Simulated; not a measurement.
Ag2Sn at 8 levels of theory: results, times and hardware

Ag2Sn has 3 atoms, and is taken here as neutral and with spin multiplicity 5, which need not be its ground state. A run at the RPA@PBE/def2-TZVP level (130 basis functions) needed 5.0 s, on 4 threads of an Arm Neoverse V2, building on an earlier run. Every run below took under a minute.

Neighbour distances: Ag–Sn 2.91 Å, Ag–Ag 2.87 Å. Single points, run with an electronic-structure code. Settings: unrestricted; no search from other starts. Each one ran with 4 threads of an Arm Neoverse V2.

Method     Basis                      Energy (hartree)  Correlation energy (hartree)  Wall time  Notes
PBE-D4     def2-TZVP (130 functions)  −508.26535        –                             2.0 s      core potential; started from an earlier run
r²SCAN-D4  def2-TZVP (130 functions)  −508.41586        –                             5.0 s      core potential; started from an earlier run
HF         STO-3G (81 functions)      −16256.43549      –                             37 s
B3LYP-D4   def2-TZVP (130 functions)  −508.41910        –                             3.0 s      core potential; started from an earlier run
HSE06-D4   def2-TZVP (130 functions)  −508.23272        –                             3.2 s      core potential; started from an earlier run
PBE0-D4    def2-TZVP (130 functions)  −508.23491        –                             2.9 s      core potential; started from an earlier run
B2PLYP     def2-TZVP (130 functions)  −507.73026        –                             4.6 s      4 frozen orbitals; core potential; started from an earlier run
RPA@PBE    def2-TZVP (130 functions)  −507.12820        −1.61435                      5.0 s      4 frozen orbitals; core potential; started from an earlier run

No ratio to PBE-D4/def2-TZVP is drawn for the higher levels, because of a start from an earlier run. ⟨S²⟩ of the unrestricted determinant reaches 6.37, against 6.00 for a pure spin state.

The RPA@PBE/def2-TZVP run was launched with:
    dft run in.yaml --threads 4 --pin off --events-out ev --progress --plain --max-ram 3916MiB

Times are wall-clock times, each measured once on a shared host, where other jobs can slow it. The program was a development build of December 2026, and later builds may differ in speed. Results belong to these settings; their convergence is not shown here.
